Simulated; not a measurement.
# The cost of calculations on C3H4FGa

C3H4FGa (SMILES FCC#[C][GaH2]) has 9 atoms, and is taken here as neutral and with spin multiplicity 1. A run at the CCSD(T)/def2-TZVPP level (228 basis functions) needed 1.7 min, on 4 threads of an AMD EPYC 7B13 (Zen 3). Every run below took under five minutes.

Neighbour distances include: Ga–C 1.91 Å, C–F 1.38 Å, C–C 1.21 to 1.45 Å, Ga–H 1.56 Å. Single points, computed with an electronic-structure code. Each one ran with 4 threads of an AMD EPYC 7B13 (Zen 3).

| Method | Basis | Energy (hartree) | Correlation energy (hartree) | HOMO–LUMO gap (eV) | Dipole (D) | Wall time | Notes |
| --- | --- | --- | --- | --- | --- | --- | --- |
| BLYP-D4 | def2-TZVPP (228 functions) | −2141.45438 | – | 4.01 | – | 1.6 s |  |
| revPBE-D4 | def2-TZVPP (228 functions) | −2141.23634 | – | 4.15 | – | 1.4 s |  |
| B97M-V | def2-TZVPP (228 functions) | −2141.02657 | – | 4.45 | – | 6.0 s |  |
| r²SCAN-D4 | def2-TZVPP (228 functions) | −2141.30147 | – | 4.59 | 1.58 | 3.2 s | also forces |
| CAM-B3LYP-D4 | def2-TZVPP (228 functions) | −2141.46100 | – | 8.30 | – | 2.5 s |  |
| HSE06-D4 | def2-TZVPP (228 functions) | −2140.92250 | – | 5.31 | – | 2.4 s |  |
| PBE0-D4 | def2-TZVPP (228 functions) | −2140.93415 | – | 6.07 | – | 2.2 s |  |
| B2PLYP | def2-TZVPP (228 functions) | −2140.90531 | – | – | – | 4.0 s | 13 frozen orbitals |
| MP2 | def2-QZVPP (437 functions) | −2139.92250 | −1.23955 | – | – | 14 s | 13 frozen orbitals |
| RPA@PBE | def2-TZVPP (228 functions) | −2140.03942 | −1.47840 | – | – | 3.5 s | 13 frozen orbitals |
| CCSD(T) | def2-TZVPP (228 functions) | −2139.63118 | −0.99791 | – | – | 1.7 min | 13 frozen orbitals |

On like hardware and at like settings, B2PLYP/def2-TZVPP took about 2.5 times as long as BLYP-D4/def2-TZVPP, RPA@PBE/def2-TZVPP about 2.2 times and CCSD(T)/def2-TZVPP about 63 times. No ratio to BLYP-D4/def2-TZVPP is drawn for r²SCAN-D4/def2-TZVPP or MP2/def2-QZVPP, since the runs differ in settings.

The CCSD(T)/def2-TZVPP run was launched with `dft run in.yaml --threads 4 --pin off --events-out ev --progress --plain --max-ram 10444MiB`.

Each time is the wall time of a single run on a host shared with other jobs, which makes it rough. The times of the program are those of a development build of December 2026. Unless noted, its times include a search for a lower state from other starts. Results belong to these settings; their convergence is not shown here.
